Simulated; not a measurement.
# How long does B2GP-PLYP take for C2H6AlFS?

C2H6AlFS has 11 atoms, and is taken here with a charge of −1 and with spin multiplicity 2. A run at the B2GP-PLYP/def2-TZVPP level (261 basis functions) finished in 45 s, on 4 threads of an Arm Neoverse V1.

Neighbour distances include: Al–S 2.59 Å, C–S 1.85 Å, Al–C 1.95 to 1.97 Å, C–F 1.37 Å. Single points with forces, run with an electronic-structure code. Settings: unrestricted. Each one ran with 4 threads of an Arm Neoverse V1.

| Method | Basis | Energy (hartree) | Wall time | Notes |
| --- | --- | --- | --- | --- |
| LDA | pcseg-2 (242 functions) | −816.55036 | 4.9 s |  |
| B2GP-PLYP | def2-TZVPP (261 functions) | −819.83716 | 45 s | 13 frozen orbitals |

No ratio is drawn from the two times, since the runs differ in settings.

The B2GP-PLYP/def2-TZVPP run was launched with `dft run in.yaml --threads 4 --pin off --events-out ev --progress --plain --max-ram 10444MiB`.

Each time is the wall time of a single run on a host shared with other jobs, which makes it rough. The times of the program are those of a development build of December 2026. Unless noted, its times include a search for a lower state from other starts. Results belong to these settings; their convergence is not shown here.
